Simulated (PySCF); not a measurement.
# Timings for C12H12O7: PBE, B3LYP and more

C12H12O7 (SMILES O=C(C=Cc1ccc(O)c(O)c1)OCC(O)C(=O)O) has 31 atoms, and is taken here as neutral and with spin multiplicity 1. An NMR calculation at the B3LYP/pcSseg-1 level (383 basis functions) needed 10 min in PySCF, on 1 thread of an Intel Xeon Platinum 8259CL (Cascade Lake).

Neighbour distances: C–O 1.20 to 1.42 Å, C–C 1.34 to 1.55 Å, O–H 0.96 to 0.97 Å, C–H 1.08 to 1.10 Å. NMR calculations, computed with PySCF 2.14.0 (with in-house routines). Settings: pcSseg-1 (383 functions); density fitting. Hardware for each run: 1 thread of an Intel Xeon Platinum 8259CL (Cascade Lake).

| Method | Mean C shielding (ppm) | Mean H shielding (ppm) | HOMO–LUMO gap (eV) | Wall time | Notes |
| --- | --- | --- | --- | --- | --- |
| PBE | 52.9 | 26.01 | 2.74 | 13 min |  |
| B3LYP | 49.4 | 26.16 | 4.09 | 10 min |  |
| PBE0 | 55.4 | 25.98 | 4.44 | 9.8 min | also fields on a grid |

No ratio to PBE is drawn for B3LYP or PBE0, because of different settings or possibly different loads on the hosts. A busy host probably lengthened the runs of PBE, B3LYP and PBE0.

Times are wall-clock times, each measured once on a host shared with other jobs, which makes it rough. The results hold for the settings shown, and need not be converged.
